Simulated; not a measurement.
The cost of calculations on PdCu2

PdCu2 has 3 atoms, and is taken here with a charge of −1 and with spin multiplicity 2. A run at the PBE0-D4/def2-TZVPD level (136 basis functions) took 5.5 s, on 4 threads of an Intel Xeon at 2.6 GHz, building on an earlier run. Every run below took under ten seconds.

Neighbour distances: Pd–Cu 2.44 Å, Cu–Cu 2.39 Å. Single points, run with an electronic-structure code. Settings: def2-TZVPD (136 functions); unrestricted; no search from other starts; core potential; started from an earlier run. Each run used 4 threads of an Intel Xeon at 2.6 GHz.

Method     Energy (hartree)  Wall time
PBE-D4     −3408.57142       3.9 s
r²SCAN-D4  −3409.03433       7.0 s
PBE0-D4    −3408.51035       5.5 s

No ratio to PBE-D4 is drawn for r²SCAN-D4 or PBE0-D4, because of a start from an earlier run. The highest filled level lies above zero in at least one run, where the extra charge is then held only by the finite basis.

The PBE0-D4 run was launched with:
    dft run in.yaml --threads 4 --pin off --events-out ev --progress --plain --max-ram 3916MiB

Each time is the wall time of a single run on a shared host, where other jobs can slow it. The program was a development build of December 2026, and later builds may differ in speed. Results belong to these settings; their convergence is not shown here.
